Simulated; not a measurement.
How long does BHLYP take for SiPH7O?

SiPH7O has 10 atoms, and is taken here as neutral and with spin multiplicity 1. A geometry optimisation at the BHLYP/6-31G* level (67 basis functions) needed 23 s, on 1 thread of an Arm Neoverse V1. Every run below took under a minute.

Neighbour distances at the start: Si–P 2.21 Å, P–H 1.41 Å, Si–H 1.47 to 1.48 Å, O–H 0.96 to 0.98 Å. No bond of normal length joins SiPH5 and H2O, which come within 2.62 Å. Geometry optimisation, computed with an electronic-structure code. Settings: 6-31G* (67 functions). BHLYP took 23 s on 1 thread of an Arm Neoverse V1. Result: energy −710.16829 hartree, dipole 1.65 D.

Neighbour distances at the start: Si–P 2.21 Å, P–H 1.44 Å, Si–H 1.50 to 1.51 Å, O–H 0.98 to 0.99 Å. No bond of normal length joins SiPH5 and H2O, which come within 2.62 Å. Geometry optimisation, run with an electronic-structure code. Settings: 6-31G* (67 functions). LDA took 12 s on 1 thread of an Arm Neoverse V1. Result: energy −707.17537 hartree, dipole 1.90 D.

The BHLYP run was launched with:
    dft run input.yaml --threads 1 --pin off --max-ram 2048MiB --backend cpu --events-out ev --progress --plain --runs-dir out

Each time is the wall time of a single run on a host shared with other jobs, which makes it rough. The program was a development build of December 2026, and later builds may differ in speed. Unless noted, its times include a search for a lower state from other starts. Results belong to these settings; their convergence is not shown here.
